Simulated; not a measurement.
# CHClFSi at 2 levels of theory: results, times and hardware

CHClFSi (SMILES F[C-]=[SiH]Cl) has 5 atoms, and is taken here with a charge of −1 and with spin multiplicity 1. A run at the r²SCAN-D4/def2-SVPD level (102 basis functions) took 4.8 s, on 1 thread of an Intel Xeon at 2.5 GHz (Skylake/Cascade Lake). Every run below took under ten seconds.

Neighbour distances: Si–Cl 2.18 Å, Si–C 1.74 Å, C–F 1.46 Å, Si–H 1.48 Å. Single points, run with an electronic-structure code. Hardware for each run: 1 thread of an Intel Xeon at 2.5 GHz (Skylake/Cascade Lake).

| Method | Basis | Energy (hartree) | Wall time | Notes |
| --- | --- | --- | --- | --- |
| r²SCAN-D4 | def2-SVPD (102 functions) | −887.75149 | 4.8 s | no search from other starts |
| HF | STO-3G (29 functions) | −875.94514 | 0.55 s |  |

No cost ratio is given, since the runs differ in settings.

The r²SCAN-D4/def2-SVPD run was launched with `dft run input.yaml --threads 1 --pin off --max-ram 2610MiB --events-out events.jsonl --progress --plain --runs-dir runs`.

Times are wall-clock times, each measured once on a shared host, where other jobs can slow it. The times of the program are those of a development build of December 2026. Unless noted, its times include a search for a lower state from other starts. The results hold for the settings shown, and need not be converged.
